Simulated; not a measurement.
The cost of calculations on LiCuS2

The system is a crystal of composition LiCuS2. A run at the HSE06 level (8 atoms, 4×2×4 k mesh) took 97 s, on 4 threads of an Intel Xeon Platinum 8259CL (Cascade Lake). Every run below took under five minutes.

Cell: 8 atoms, space group Pnnm, edges of 5.994, 6.626 and 3.336 Å, angles of 90°, 16.56 Å³ per atom. Single points with forces, stress, bands on a path and fields on a grid, run with an electronic-structure code. Settings: no spin polarisation. Hardware for each run: 4 threads of an Intel Xeon Platinum 8259CL (Cascade Lake).

Method  Basis        k mesh  Gap (eV)  Pressure (GPa)  Largest force (eV/Å)  Wall time
PBE     PAW, 420 eV  4×4×8   0.66      1.6             0.147                 7.3 s
r²SCAN  PAW, 500 eV  4×4×8   0.84      0.0             0.002                 13 s
HSE06   PAW, 420 eV  4×2×4   1.16      −0.3            0.178                 97 s
PBE0    PAW, 420 eV  4×2×4   1.80      −0.4            0.210                 95 s

No ratio to PBE is drawn for r²SCAN, HSE06 or PBE0, since the runs differ in settings.

Starting cell: 8 atoms, space group Pnnm, edges of 5.996, 6.666 and 3.377 Å, angles of 90°, 16.87 Å³ per atom. Relaxation of cell and atoms, run with an electronic-structure code. Settings: plane waves to 500 eV with PAW; a 4×4×8 k mesh; no spin polarisation. r²SCAN took 42 s on 4 threads of an Intel Xeon Platinum 8259CL (Cascade Lake). Result: relaxed volume 16.56 Å³/atom, gap 0.84 eV.

The HSE06 run was launched with:
    dft run input.yaml --threads 4 --pin off --max-ram 5529MiB --backend cpu --events-out ev --progress --plain --runs-dir out

Each time is the wall time of a single run on a host shared with other jobs, which makes it rough. The program was a development build of December 2026, and later builds may differ in speed. Gaps are read on the k mesh, which can miss the band edges. Results belong to these settings; their convergence is not shown here.
